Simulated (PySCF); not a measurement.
Timings for C5H5O4: PBE, PBE0 and more

C5H5O4 has 14 atoms, and is taken here with a charge of −1 and with spin multiplicity 1. An NMR calculation at the PBE0/pcSseg-1 level (178 basis functions) took 22 s in PySCF, on 1 thread of an Arm Neoverse V2. Every run below took under a minute.

Neighbour distances: C–O 1.22 to 1.71 Å, C–C 1.50 to 1.52 Å, C–H 1.08 to 1.12 Å. NMR calculations with field gradients, run with PySCF 2.14.0 (with in-house routines). Settings: density fitting. Each run used 1 thread of an Arm Neoverse V2.

Method  Basis                        Mean C shielding (ppm)  Mean H shielding (ppm)  HOMO–LUMO gap (eV)  Wall time  Notes
LDA     aug-cc-pVDZ (252 functions)  114.2                   29.01                   3.63                47 s       also a triplet excitation
PBE     pcSseg-1 (178 functions)     101.8                   29.58                   4.88                37 s       also a triplet excitation and fields on a grid
PBE0    pcSseg-1 (178 functions)     104.2                   29.32                   7.76                22 s       continuum solvent, tetrahydrofuran

No ratio to PBE/pcSseg-1 is drawn for PBE0/pcSseg-1, since the runs differ in settings.

Times are wall-clock times, each measured once on a shared host, where other jobs can slow it. Results belong to these settings; their convergence is not shown here.
